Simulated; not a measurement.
Timings for SiN2Se: HF and r²SCAN

SiN2Se (SMILES N1=[N+]=[Si-][Se]1) has 4 atoms, and is taken here as neutral and with spin multiplicity 1. A run at the r²SCAN-D4/def2-SVP level (78 basis functions) took 2.8 s, on 1 thread of an Intel Xeon Platinum 8488C (Sapphire Rapids). Every run below took under ten seconds.

Neighbour distances: Si–Se 2.45 Å, N–Se 1.85 Å, Si–N 1.75 Å, N–N 1.25 Å. Single points, computed with an electronic-structure code. Each one ran with 1 thread of an Intel Xeon Platinum 8488C (Sapphire Rapids).

Method     Basis                    Energy (hartree)  Wall time  Notes
r²SCAN-D4  def2-SVP (78 functions)  −2799.89048       2.8 s      no search from other starts
HF         STO-3G (37 functions)    −2766.53856       0.32 s

No ratio is drawn from the two times, since the runs differ in settings.

The r²SCAN-D4/def2-SVP run was launched with:
    dft run input.yaml --threads 1 --pin off --max-ram 2610MiB --events-out events.jsonl --progress --plain --runs-dir runs

Times are wall-clock times, each measured once on a shared host, where other jobs can slow it. The times of the program are those of a development build of December 2026. Unless noted, its times include a search for a lower state from other starts. Results belong to these settings; their convergence is not shown here.
